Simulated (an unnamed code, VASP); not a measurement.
# How long does r²SCAN take for MgSnP2?

The system is a crystal of composition MgSnP2. A relaxation of cell and atoms at the r²SCAN+rVV10 level (4 atoms, 6×6×6 k mesh) took 49 s in the unnamed code, on 2 threads of an Intel Xeon Platinum 8488C (Sapphire Rapids).

Starting cell: 4 atoms, space group R-3m, edges of 7.278 Å, angles of 33.4°, 25.96 Å³ per atom. Relaxation of cell and atoms, run with the unnamed code. Settings: plane waves to 500 eV with PAW; a 6×6×6 k mesh; no spin polarisation. r²SCAN+rVV10 took 49 s on 2 threads of an Intel Xeon Platinum 8488C (Sapphire Rapids). Result: relaxed volume 26.54 Å³/atom, no gap.

Another cell: 8 atoms, edges of 6.730, 13.452 and 6.730 Å, angles of 32.6°, 32.4° and 32.6°, 19.58 Å³ per atom. Single point with forces and stress, run with VASP 6.6.1. Settings: plane waves to 600 eV with PAW (Mg, P, Sn_d); a 6×4×6 k mesh; no spin polarisation; PBEsol with 1 MPI rank on an Intel Xeon. Result: no gap, pressure 0.0 GPa, largest force 0.011 eV/Å.

The r²SCAN+rVV10 run was launched with `dft run input.yaml --threads 2 --pin off --max-ram 2211MiB --backend cpu --events-out ev --progress --plain --runs-dir out`.

Each time is the wall time of a single run on a host shared with other jobs, which makes it rough. The times of the unnamed code are those of a development build of December 2026. The results hold for the settings shown, and need not be converged.
